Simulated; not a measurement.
Timings for CH2AlGaO: HF and r²SCAN

CH2AlGaO has 6 atoms, and is taken here as neutral and with spin multiplicity 3, which need not be its ground state. A run at the r²SCAN-D4/def2-SVP level (88 basis functions) needed 3.3 s, on 2 threads of an Arm Neoverse V1.

Neighbour distances include: Ga–O 2.09 Å, Ga–C 2.14 Å, Al–O 1.82 Å, Al–C 1.98 Å. Single points, run with an electronic-structure code. Settings: unrestricted. Each run used 2 threads of an Arm Neoverse V1.

Method     Basis                    Energy (hartree)  Wall time  Notes
r²SCAN-D4  def2-SVP (88 functions)  −2281.19967       3.3 s      no search from other starts
HF         STO-3G (39 functions)    −2252.34816       3.9 s

No cost ratio is given, since the runs differ in settings.

The r²SCAN-D4/def2-SVP run was launched with:
    dft run input.yaml --threads 2 --pin off --max-ram 4350MiB --events-out events.jsonl --progress --plain --runs-dir runs

Times are wall-clock times, each measured once on a shared host, where other jobs can slow it. The times of the program are those of a development build of December 2026. Unless noted, its times include a search for a lower state from other starts. Results belong to these settings; their convergence is not shown here.
